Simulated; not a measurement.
# Timings for CH2NSi: PBE, CCSD(T) and more

CH2NSi (SMILES [CH2][Si]#N) has 5 atoms, and is taken here as neutral and with spin multiplicity 2. A run at the CCSD(T)/def2-TZVPP level (132 basis functions) needed 38 s, on 2 threads of an Arm Neoverse V1. Every run below took under a minute.

Neighbour distances: Si–N 1.60 Å, Si–C 1.73 Å, C–H 1.08 Å. Single points, run with an electronic-structure code. Settings: def2-TZVPP (132 functions); unrestricted. Hardware for each run: 2 threads of an Arm Neoverse V1.

| Method | Energy (hartree) | Correlation energy (hartree) | Wall time | Notes |
| --- | --- | --- | --- | --- |
| PBE-D4 | −383.18386 | – | 3.8 s |  |
| r²SCAN-D4 | −383.36041 | – | 7.0 s |  |
| B3LYP-D4 | −383.46330 | – | 3.4 s |  |
| PBE0-D4 | −383.19862 | – | 3.5 s |  |
| ωB97M-V | −383.37338 | – | 22 s |  |
| CCSD(T) | −382.79393 | −0.49145 | 38 s | 7 frozen orbitals |

No ratio to PBE-D4 is drawn for the higher levels, because of different settings or searches for a lower state. ⟨S²⟩ of the unrestricted determinant reaches 1.34, against 0.75 for a pure spin state. The T1 diagnostic reaches 0.065, so coupled cluster is less dependable here than usual.

The CCSD(T) run was launched with `dft run in.yaml --threads 2 --pin off --events-out ev --progress --plain --max-ram 4352MiB`.

Each time is the wall time of a single run on a host shared with other jobs, which makes it rough. The program was a development build of December 2026, and later builds may differ in speed. Unless noted, its times include a search for a lower state from other starts. Results belong to these settings; their convergence is not shown here.
